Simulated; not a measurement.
# C3H7NSi at 3 levels of theory: results, times and hardware

C3H7NSi (SMILES C1=N[SiH2]CC1) has 12 atoms, and is taken here as neutral and with spin multiplicity 1. A run at the CCSD(T)/def2-SVP level (109 basis functions) needed 6.6 s, on 2 threads of an Intel Xeon at 2.7 GHz. Every run below took under ten seconds.

Neighbour distances include: Si–N 1.78 Å, Si–C 1.91 Å, C–N 1.27 Å, C–C 1.53 to 1.55 Å. Single points, computed with an electronic-structure code. Hardware for each run: 2 threads of an Intel Xeon at 2.7 GHz.

| Method | Basis | Energy (hartree) | Correlation energy (hartree) | Wall time | Notes |
| --- | --- | --- | --- | --- | --- |
| MP2 | def2-TZVPP (264 functions) | −461.95656 | −0.81523 | 6.3 s | 9 frozen orbitals |
| CCSD(T) | def2-SVP (109 functions) | −461.58465 | −0.74273 | 6.6 s | 9 frozen orbitals |

No ratio is drawn from the two times, since the runs differ in settings.

Another geometry was used too. Neighbour distances include: Si–N 1.75 Å, Si–C 1.92 Å, C–N 1.26 Å, C–C 1.50 to 1.53 Å. Single point, run with an electronic-structure code. Settings: def2-SVP (109 functions); no search from other starts. r²SCAN-D4 took 2.2 s on 2 threads of an Intel Xeon at 2.7 GHz. Result: energy −462.41960 hartree.

The CCSD(T)/def2-SVP run was launched with `dft run input.yaml --threads 2 --pin off --max-ram 4350MiB --events-out events.jsonl --progress --plain --runs-dir runs`.

Each time is the wall time of a single run on a host shared with other jobs, which makes it rough. The times of the program are those of a development build of December 2026. Unless noted, its times include a search for a lower state from other starts. The results hold for the settings shown, and need not be converged.
